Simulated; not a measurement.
# How long does CCSD(T) take for ZrHO?

ZrHO has 3 atoms, and is taken here as neutral and with spin multiplicity 6, which need not be its ground state. A run at the CCSD(T)/def2-QZVPP level (168 basis functions) finished in 70 s, on one NVIDIA H100 GPU and 2 threads of an AMD EPYC 7R13 (Zen 3). Every run below took under five minutes.

Neighbour distances: Zr–O 2.62 Å, O–H 0.98 Å. Single points, run with an electronic-structure code. Settings: unrestricted; core potential.

| Method | Basis | Energy (hartree) | Correlation energy (hartree) | Dipole (D) | Wall time | Hardware | Notes |
| --- | --- | --- | --- | --- | --- | --- | --- |
| PBE | def2-SVP (50 functions) | −122.48609 | – | – | 28 s | 1 thread, Arm Neoverse V1 |  |
| B97M-V | def2-SVP (50 functions) | −122.54636 | – | – | 1.7 min | 1 thread, Arm Neoverse V1 |  |
| r²SCAN | def2-SVP (50 functions) | −122.55286 | – | 2.39 | 85 s | 1 thread, Arm Neoverse V1 | also forces |
| HF | def2-SVP (50 functions) | −121.76100 | – | – | 5.5 s | 1 thread, Arm Neoverse V1 |  |
| B3LYP | def2-SVP (50 functions) | −122.57397 | – | – | 22 s | 1 thread, Arm Neoverse V1 |  |
| PBE0 | def2-SVP (50 functions) | −122.47207 | – | 2.32 | 25 s | 1 thread, Arm Neoverse V1 | also forces |
| ωB97X-V | def2-SVP (50 functions) | −122.47768 | – | – | 1.8 min | 1 thread, Arm Neoverse V1 |  |
| B2PLYP | def2-SVP (50 functions) | −122.32743 | – | – | 43 s | 1 thread, Arm Neoverse V1 | 5 frozen orbitals |
| RPA@PBE | def2-SVP (50 functions) | −122.08909 | −0.34533 | – | 35 s | 1 thread, Arm Neoverse V1 | 5 frozen orbitals |
| CCSD(T) | def2-TZVPP (101 functions) | −122.13012 | −0.26050 | – | 32 s | 1 × NVIDIA H100 + 2 threads, AMD EPYC 7R13 (Zen 3) | 5 frozen orbitals |
| CCSD(T) | def2-QZVPP (168 functions) | −122.15390 | −0.28001 | – | 70 s | 1 × NVIDIA H100 + 2 threads, AMD EPYC 7R13 (Zen 3) | 5 frozen orbitals |
| CCSDT(Q) | def2-SVP (50 functions) | −121.96001 | −0.19901 | – | 2.8 min | 1 thread, Arm Neoverse V1 | 5 frozen orbitals |

No ratio to PBE/def2-SVP is drawn for the higher levels, because of different hardware or settings or searches for a lower state.

Another geometry was used too. Neighbour distances: Zr–O 2.61 Å, O–H 0.95 Å. The geometry need not be a minimum. Single points, computed with an electronic-structure code. Settings: def2-SVP (50 functions); unrestricted; core potential. Each one ran with 1 thread of an Arm Neoverse V1.

| Method | Energy (hartree) | Correlation energy (hartree) | Wall time | Notes |
| --- | --- | --- | --- | --- |
| PBE | −122.48471 | – | 28 s |  |
| MP2 | −122.06504 | −0.30378 | 7.0 s | no frozen orbitals; also forces |

No ratio is drawn from the two times, since the runs differ in settings.

The CCSD(T)/def2-QZVPP run was launched with `dft run in.yaml --threads 2 --pin off --events-out ev --progress --plain --max-ram 24576MiB --backend cuda --devices 0, --max-vram 18GiB`.

Times are wall-clock times, each measured once on a host shared with other jobs, which makes it rough. Other jobs may have used the GPU too. The times of the program are those of a development build of December 2026. Unless noted, its times include a search for a lower state from other starts. Results belong to these settings; their convergence is not shown here.
